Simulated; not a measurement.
How long does r²SCAN take for SnSi2?

The system is a crystal of composition SnSi2. A relaxation of cell and atoms at the r²SCAN level (3 atoms, 6×6×6 k mesh) took 33 s, on 1 thread of an Arm Neoverse N1. Every run below took under a minute.

Starting cell: 3 atoms, space group Fm-3m, edges of 4.251 Å, angles of 60°, 18.11 Å³ per atom. Relaxations of cell and atoms, computed with an electronic-structure code. Settings: a 6×6×6 k mesh; no spin polarisation.

Method  Basis        Relaxed volume (Å³/atom)  Gap (eV)  Wall time  Hardware
PBE     PAW, 420 eV  23.73                     none      16 s       1 thread, Intel Xeon Platinum 8259CL (Cascade Lake)
r²SCAN  PAW, 500 eV  23.14                     none      33 s       1 thread, Arm Neoverse N1

No ratio is drawn from the two times, since the runs differ in hardware and settings.

The r²SCAN run was launched with:
    dft run input.yaml --threads 1 --pin off --max-ram 2560MiB --backend cpu --events-out ev --progress --plain --runs-dir out

Times are wall-clock times, each measured once on a host shared with other jobs, which makes it rough. The times of the program are those of a development build of December 2026. Results belong to these settings; their convergence is not shown here.
